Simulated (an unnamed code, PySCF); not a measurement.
Timings for C4H4Cl2O: r²SCAN and more

C4H4Cl2O (SMILES CC(=C=O)C(Cl)Cl) has 11 atoms, and is taken here as neutral and with spin multiplicity 1.

Neighbour distances: C–Cl 1.79 to 1.80 Å, C–O 1.16 Å, C–C 1.30 to 1.51 Å, C–H 1.09 Å. Single points, run with the unnamed code. Each one ran with 2 threads of an Intel Xeon at 2.7 GHz.

Method     Basis                     Energy (hartree)  Wall time  Notes
r²SCAN-D4  def2-SVP (126 functions)  −1149.77160       2.7 s      no search from other starts
HF         STO-3G (47 functions)     −1134.87985       0.39 s

No cost ratio is given, since the runs differ in settings.

Another geometry was used too. Neighbour distances: C–Cl 1.79 Å, C–O 1.16 Å, C–C 1.30 to 1.51 Å, C–H 1.09 Å. NMR calculation, run with PySCF 2.14.0 (with in-house routines). Settings: pcSseg-1 (153 functions); density fitting; PBE0. Result: mean C shielding 103.0 ppm, mean H shielding 28.41 ppm, HOMO–LUMO gap 5.51 eV.

The r²SCAN-D4/def2-SVP run was launched with:
    dft run input.yaml --threads 2 --pin off --max-ram 4350MiB --events-out events.jsonl --progress --plain --runs-dir runs

Times are wall-clock times, each measured once on a host shared with other jobs, which makes it rough. The unnamed code was a development build of December 2026, and later builds may differ in speed. Unless noted, its times include a search for a lower state from other starts. Results belong to these settings; their convergence is not shown here.
